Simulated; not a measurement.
# How long does PBE0 take for C10H23GeN?

C10H23GeN has 35 atoms, and is taken here as neutral and with spin multiplicity 3, which need not be its ground state. A run at the PBE0-D4/def2-SVP level (301 basis functions) needed 35 s, on 4 threads of an Intel Xeon Platinum 8375C (Ice Lake). Every run below took under a minute.

Neighbour distances include: Ge–N 1.86 Å, Ge–C 1.98 to 1.99 Å, C–N 1.46 to 1.47 Å, C–C 1.53 to 1.54 Å. Single points, computed with an electronic-structure code. Settings: def2-SVP (301 functions); unrestricted; no search from other starts. Each run used 4 threads of an Intel Xeon Platinum 8375C (Ice Lake).

| Method | Energy (hartree) | Wall time | Notes |
| --- | --- | --- | --- |
| PBE-D4 | −2525.00575 | 16 s | started from an earlier run |
| r²SCAN-D4 | −2525.62731 | 29 s | started from an earlier run |
| PBE0-D4 | −2525.13087 | 35 s |  |

No ratio to PBE-D4 is drawn for r²SCAN-D4 or PBE0-D4, because of different settings or a start from an earlier run.

The PBE0-D4 run was launched with `dft run in.yaml --threads 4 --pin off --events-out ev --progress --plain --max-ram 6963MiB`.

Times are wall-clock times, each measured once on a shared host, where other jobs can slow it. The program was a development build of December 2026, and later builds may differ in speed. The results hold for the settings shown, and need not be converged.
